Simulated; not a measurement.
# Timings for CH3F3MoO2: MP2 and CCSD(T)

CH3F3MoO2 has 10 atoms, and is taken here as neutral and with spin multiplicity 1. A run at the CCSD(T)/def2-SVP level (130 basis functions) needed 93 s, on 2 threads of an Arm Neoverse V1. Every run below took under five minutes.

Neighbour distances include: Mo–F 2.00 to 2.35 Å, Mo–O 1.66 to 2.66 Å, Mo–C 2.07 Å, C–F 1.31 Å. Single points, run with an electronic-structure code. Settings: core potential. Each one ran with 2 threads of an Arm Neoverse V1.
- MP2 (def2-TZVPP, 284 functions; 6 frozen orbitals): 15 s; energy −557.37489 hartree, correlation energy −2.03015 hartree
- CCSD(T) (def2-SVP, 130 functions; 6 frozen orbitals): 93 s; energy −556.26168 hartree, correlation energy −1.56114 hartree

No ratio is drawn from the two times, since the runs differ in settings.

The CCSD(T)/def2-SVP run was launched with `dft run input.yaml --threads 2 --pin off --max-ram 6090MiB --events-out events.jsonl --progress --plain --runs-dir runs`.

Each time is the wall time of a single run on a shared host, where other jobs can slow it. The program was a development build of December 2026, and later builds may differ in speed. Unless noted, its times include a search for a lower state from other starts. The results hold for the settings shown, and need not be converged.
